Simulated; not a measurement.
# Timings for RbKI2: PBEsol and r²SCAN

The system is a crystal of composition RbKI2. A relaxation of cell and atoms at the r²SCAN+rVV10 level (8 atoms, 4×4×4 k mesh) finished in 78 s, on 2 threads of an AMD EPYC 7R13 (Zen 3). Every run below took under five minutes.

Starting cell: 8 atoms, space group I4_1/amd, edges of 8.769 Å, angles of 131.8°, 131.8° and 70.6°, 45.94 Å³ per atom. Relaxation of cell and atoms, run with an electronic-structure code. Settings: plane waves to 500 eV with PAW; a 4×4×4 k mesh; no spin polarisation. r²SCAN+rVV10 took 78 s on 2 threads of an AMD EPYC 7R13 (Zen 3). Result: relaxed volume 45.93 Å³/atom, gap 4.48 eV.

Starting cell: 8 atoms, space group I4_1/amd, edges of 9.034 Å, angles of 132.8°, 132.8° and 68.9°, 48.63 Å³ per atom. Relaxation of cell and atoms, computed with an electronic-structure code. Settings: plane waves to 420 eV with PAW; a 4×4×4 k mesh; no spin polarisation. PBEsol took 30 s on 2 threads of an AMD EPYC 7R13 (Zen 3). Result: relaxed volume 45.94 Å³/atom, gap 3.81 eV.

The r²SCAN+rVV10 run was launched with `dft run input.yaml --threads 2 --pin off --max-ram 29491MiB --backend cpu --events-out ev --progress --plain --runs-dir out`.

Each time is the wall time of a single run on a shared host, where other jobs can slow it. The program was a development build of December 2026, and later builds may differ in speed. Gaps are read on the k mesh, which can miss the band edges. The results hold for the settings shown, and need not be converged.
